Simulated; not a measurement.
# CHBSSe: results and run times by method

CHBSSe has 5 atoms, and is taken here as neutral and with spin multiplicity 1. A run at the CCSD(T)/def2-TZVPP level (166 basis functions) needed 55 s, on 2 threads of an Arm Neoverse V1. Every run below took under a minute.

Neighbour distances include: C–Se 2.06 Å, B–Se 1.89 Å, C–S 1.58 Å, B–C 1.48 Å. Single points, run with an electronic-structure code. Settings: def2-TZVPP (166 functions). Each one ran with 2 threads of an Arm Neoverse V1.

| Method | Energy (hartree) | Correlation energy (hartree) | HOMO–LUMO gap (eV) | Wall time | Notes |
| --- | --- | --- | --- | --- | --- |
| PBE-D4 | −2862.70348 | – | – | 2.6 s |  |
| r²SCAN-D4 | −2863.23594 | – | – | 5.0 s |  |
| B3LYP-D4 | −2863.37200 | – | – | 3.6 s |  |
| PBE0-D4 | −2862.80583 | – | 3.18 | 3.3 s |  |
| ωB97M-V | −2863.12240 | – | – | 12 s |  |
| CCSD(T) | −2861.24377 | −0.75193 | – | 55 s | 16 frozen orbitals |

With matching settings and hardware, r²SCAN-D4 took about 1.9 times as long as PBE-D4, ωB97M-V about 4.4 times and CCSD(T) about 21 times.

The CCSD(T) run was launched with `dft run in.yaml --threads 2 --pin off --events-out ev --progress --plain --max-ram 4352MiB`.

Times are wall-clock times, each measured once on a host shared with other jobs, which makes it rough. The program was a development build of December 2026, and later builds may differ in speed. Unless noted, its times include a search for a lower state from other starts. Results belong to these settings; their convergence is not shown here.
